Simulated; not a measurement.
# Timings for C3H8BBr: r²SCAN, CCSD(T) and more

C3H8BBr has 13 atoms, and is taken here as neutral and with spin multiplicity 1. A run at the CCSD(T)/def2-SVP level (128 basis functions) finished in 64 s, on 2 threads of an AMD EPYC (Zen 3).

Neighbour distances include: C–Br 2.13 Å, B–Br 2.25 Å, C–C 1.50 Å, B–C 1.57 Å. Single points, computed with an electronic-structure code. Each one ran with 2 threads of an AMD EPYC (Zen 3).

| Method | Basis | Energy (hartree) | Correlation energy (hartree) | Wall time | Notes |
| --- | --- | --- | --- | --- | --- |
| MP2 | def2-TZVPP (284 functions) | −2716.31463 | −0.91442 | 26 s | 13 frozen orbitals |
| CCSD(T) | def2-SVP (128 functions) | −2715.76247 | −0.83265 | 64 s | 13 frozen orbitals |

No cost ratio is given, since the runs differ in settings.

Another geometry was used too. Neighbour distances include: C–Br 2.07 Å, B–Br 2.16 Å, C–C 1.50 Å, B–C 1.57 Å. Single point, run with an electronic-structure code. Settings: def2-SVP (128 functions); no search from other starts. r²SCAN-D4 took 6.0 s on 2 threads of an AMD EPYC (Zen 3). Result: energy −2717.61003 hartree, HOMO–LUMO gap 5.45 eV.

The CCSD(T)/def2-SVP run was launched with `dft run input.yaml --threads 2 --pin off --max-ram 5220MiB --events-out events.jsonl --progress --plain --runs-dir runs`.

Times are wall-clock times, each measured once on a shared host, where other jobs can slow it. The program was a development build of December 2026, and later builds may differ in speed. Unless noted, its times include a search for a lower state from other starts. The results hold for the settings shown, and need not be converged.
